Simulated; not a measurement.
# SiNH4TeOCl: results and run times by method

SiNH4TeOCl (SMILES N[Si](O)(Cl)[TeH]) has 9 atoms, and is taken here as neutral and with spin multiplicity 1. A geometry optimisation at the ωB97M-V/def2-SVP level (110 basis functions) took 4.1 min, on 1 thread of an Arm Neoverse V1.

Neighbour distances at the start include: Si–Te 2.52 Å, Si–Cl 2.11 Å, Si–O 1.67 Å, Si–N 1.72 Å. Geometry optimisations, run with an electronic-structure code. Settings: def2-SVP (110 functions); core potential.

| Method | Energy (hartree) | Dipole (D) | Wall time | Hardware |
| --- | --- | --- | --- | --- |
| PBE-D4 | −1149.42089 | 0.95 | 48 s | 1 thread, Arm Neoverse V1 |
| HF | −1146.88280 | 0.95 | 1.7 min | 1 thread, Arm Neoverse N1 |
| ωB97M-V | −1149.79276 | 0.96 | 4.1 min | 1 thread, Arm Neoverse V1 |

No ratio to PBE-D4 is drawn for ωB97M-V, because of possibly different numbers of steps.

The ωB97M-V run was launched with `dft run input.yaml --threads 1 --pin off --max-ram 2560MiB --backend cpu --events-out ev --progress --plain --runs-dir out`.

Each time is the wall time of a single run on a host shared with other jobs, which makes it rough. The times of the program are those of a development build of December 2026. Unless noted, its times include a search for a lower state from other starts. The results hold for the settings shown, and need not be converged.
